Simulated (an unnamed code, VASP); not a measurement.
# What r²SCAN cost for CaTlH3

The system is a crystal of composition CaTlH3. A relaxation of cell and atoms at the r²SCAN+rVV10 level (10 atoms, 6×6×4 k mesh) finished in 30 min in VASP, with 1 MPI rank on an Intel Xeon (Emerald Rapids).

Starting cell: 10 atoms, space group P6_3/mmc, edges of 4.715, 4.715 and 7.319 Å, angles of 90°, 90° and 120°, 14.09 Å³ per atom. Relaxation of cell and atoms, computed with VASP 6.6.1. Settings: plane waves to 550 eV with PAW (Ca_sv, H, Tl_d); a 6×6×4 k mesh; no spin polarisation. r²SCAN+rVV10 took 30 min with 1 MPI rank on an Intel Xeon (Emerald Rapids). Result: relaxed volume 14.26 Å³/atom, no gap.

The time of r²SCAN+rVV10 includes a first relaxation with PBE, which took 7.6 min.

Starting cell: 10 atoms, space group P6_3/mmc, edges of 6.181, 6.181 and 5.506 Å, angles of 90°, 90° and 120°, 18.22 Å³ per atom. Relaxation of cell and atoms, computed with the unnamed code. Further output: fields on a grid. Settings: plane waves to 420 eV with PAW; a 6×6×6 k mesh; no spin polarisation; PBEsol. Result: relaxed volume 14.09 Å³/atom, no gap.

Each step of the r²SCAN+rVV10 run was launched with `mpirun -np 1 vasp_std > vasp.out`.

Each time is the wall time of a single run on a host shared with other jobs, which makes it rough. The results hold for the settings shown, and need not be converged.
